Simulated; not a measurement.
# LiGeSiH3ClF: results and run times by method

LiGeSiH3ClF has 8 atoms, and is taken here as neutral and with spin multiplicity 1. A run at the r²SCAN-D4/def2-SVP level (106 basis functions) finished in 2.5 s, on 2 threads of an Arm Neoverse V2.

Neighbour distances include: Ge–Cl 2.41 Å, Ge–Si 2.40 Å, Ge–F 1.89 Å, Li–Ge 2.92 Å. Single points, computed with an electronic-structure code. Each run used 2 threads of an Arm Neoverse V2.
- r²SCAN-D4 (def2-SVP, 106 functions; no search from other starts): 2.5 s; energy −2935.18243 hartree
- HF (STO-3G, 49 functions): 0.22 s; energy −2899.09747 hartree

No cost ratio is given, since the runs differ in settings.

The r²SCAN-D4/def2-SVP run was launched with `dft run input.yaml --threads 2 --pin off --max-ram 4350MiB --events-out events.jsonl --progress --plain --runs-dir runs`.

Times are wall-clock times, each measured once on a host shared with other jobs, which makes it rough. The program was a development build of December 2026, and later builds may differ in speed. Unless noted, its times include a search for a lower state from other starts. The results hold for the settings shown, and need not be converged.
